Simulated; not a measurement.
# The cost of calculations on B5N6

B5N6 has 11 atoms, and is taken here with a charge of −1 and with spin multiplicity 1. A run at the RPA@PBE/def2-SVPD level (220 basis functions) took 11 s, on 4 threads of an Arm Neoverse V1, building on an earlier run. Every run below took under a minute.

Neighbour distances: B–N 1.33 to 1.45 Å. Single points, run with an electronic-structure code. Settings: no search from other starts; started from an earlier run. Each run used 4 threads of an Arm Neoverse V1.

| Method | Basis | Energy (hartree) | Correlation energy (hartree) | HOMO–LUMO gap (eV) | Wall time | Notes |
| --- | --- | --- | --- | --- | --- | --- |
| BLYP-D4 | def2-TZVPD (407 functions) | −453.10874 | – | 1.12 | 9.5 s |  |
| PBE-D4 | def2-TZVPD (407 functions) | −452.63275 | – | 1.09 | 10 s | also forces |
| r²SCAN-D4 | def2-TZVPD (407 functions) | −452.92332 | – | 1.17 | 15 s |  |
| HF | def2-TZVPD (407 functions) | −450.38250 | – | 6.72 | 11 s |  |
| BHLYP-D4 | def2-TZVPD (407 functions) | −452.89245 | – | 3.92 | 16 s |  |
| PBE0-D4 | def2-TZVPD (407 functions) | −452.61122 | – | 2.50 | 18 s |  |
| MP2 | def2-SVPD (220 functions) | −451.41277 | −1.51086 | – | 11 s | 11 frozen orbitals |
| RPA@PBE | def2-SVPD (220 functions) | −451.99031 | −2.18583 | – | 11 s | 11 frozen orbitals |

No ratio to PBE-D4/def2-TZVPD is drawn for the higher levels, since the runs differ in settings.

The RPA@PBE/def2-SVPD run was launched with `dft run in.yaml --threads 4 --pin off --events-out ev --progress --plain --max-ram 4787MiB`.

Times are wall-clock times, each measured once on a host shared with other jobs, which makes it rough. The times of the program are those of a development build of December 2026. Results belong to these settings; their convergence is not shown here.
